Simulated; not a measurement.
# Si2H2SCl2F2: results and run times by method

Si2H2SCl2F2 (SMILES F[SiH](F)S[SiH](Cl)Cl) has 9 atoms, and is taken here as neutral and with spin multiplicity 1. A run at the CCSD(T)/def2-TZVPP level (300 basis functions) took 10 s, on one NVIDIA H100 GPU and 2 threads of an AMD EPYC 7R13 (Zen 3). Every run below took under a minute.

Neighbour distances: Si–Cl 2.03 Å, Si–S 2.11 to 2.13 Å, Si–F 1.58 Å, Si–H 1.47 Å. Single points, computed with an electronic-structure code. Hardware for each run: one NVIDIA H100 GPU and 2 threads of an AMD EPYC 7R13 (Zen 3).

| Method | Basis | Energy (hartree) | Correlation energy (hartree) | HOMO–LUMO gap (eV) | Dipole (D) | Wall time | Notes |
| --- | --- | --- | --- | --- | --- | --- | --- |
| LDA | def2-TZVPP (300 functions) | −2091.00528 | – | 5.45 | – | 7.5 s |  |
| revPBE-D4 | def2-TZVPP (300 functions) | −2098.51184 | – | 5.64 | – | 6.5 s |  |
| B97M-V | def2-TZVPP (300 functions) | −2098.36970 | – | 6.32 | – | 8.0 s |  |
| r²SCAN-D4 | def2-TZVPP (300 functions) | −2098.71462 | – | 6.22 | 0.92 | 6.5 s | also forces |
| HSE06-D4 | def2-TZVPP (300 functions) | −2098.01893 | – | 6.99 | – | 7.5 s |  |
| PBE0-D4 | def2-TZVPP (300 functions) | −2098.06293 | – | 7.77 | – | 7.0 s |  |
| r²SCAN0-D4 | def2-TZVPP (300 functions) | −2098.67110 | – | 8.16 | – | 9.0 s |  |
| PBE-QIDH | def2-TZVPP (300 functions) | −2097.61486 | – | – | – | 4.1 s | 27 frozen orbitals |
| MP2 | def2-QZVPP (524 functions) | −2096.37138 | −1.40174 | – | – | 7.0 s | 27 frozen orbitals |
| RPA@PBE | def2-TZVPP (300 functions) | −2096.84617 | −2.03809 | – | – | 4.8 s | 27 frozen orbitals |
| CCSD(T) | def2-TZVPP (300 functions) | −2096.29041 | −1.38549 | – | – | 10 s | 27 frozen orbitals |

No ratio to LDA/def2-TZVPP is drawn for the higher levels, because of different settings or a GPU on a shared host.

The CCSD(T)/def2-TZVPP run was launched with `dft run in.yaml --threads 2 --pin off --events-out ev --progress --plain --max-ram 32768MiB --backend cuda --devices 0, --max-vram 18GiB`.

Times are wall-clock times, each measured once on a shared host, where other jobs can slow it. Other jobs may have used the GPU too. The program was a development build of December 2026, and later builds may differ in speed. Unless noted, its times include a search for a lower state from other starts. The results hold for the settings shown, and need not be converged.
